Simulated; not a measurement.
HfNH4Cl3 at 2 levels of theory: results, times and hardware

HfNH4Cl3 has 9 atoms, and is taken here as neutral and with spin multiplicity 1. A geometry optimisation at the PBE0/def2-SVP level (120 basis functions) finished in 31 s, on 4 threads of an Arm Neoverse V2.

Neighbour distances at the start: Hf–Cl 2.34 to 2.35 Å, Hf–N 2.13 Å, N–H 1.02 Å, H–H 0.72 Å. No bond of normal length joins HfNH2Cl3 and H2, which come within 2.27 Å. Geometry optimisation, run with an electronic-structure code. Settings: def2-SVP (120 functions); core potential. PBE0 took 31 s on 4 threads of an Arm Neoverse V2. Result: energy −1485.02374 hartree, dipole 3.01 D.

Neighbour distances at the start: Hf–Cl 2.36 to 2.38 Å, Hf–N 2.14 Å, N–H 1.00 to 1.01 Å, H–H 0.71 Å. No bond of normal length joins HfNH2Cl3 and H2, which come within 2.11 Å. Geometry optimisation, run with an electronic-structure code. Settings: def2-SVP (120 functions); core potential. HF took 43 s on 2 threads of an Arm Neoverse V1. Result: energy −1482.54510 hartree, dipole 3.11 D.

The PBE0 run was launched with:
    dft run input.yaml --threads 4 --pin off --max-ram 5120MiB --backend cpu --events-out ev --progress --plain --runs-dir out

Each time is the wall time of a single run on a shared host, where other jobs can slow it. The times of the program are those of a development build of December 2026. Unless noted, its times include a search for a lower state from other starts. Results belong to these settings; their convergence is not shown here.
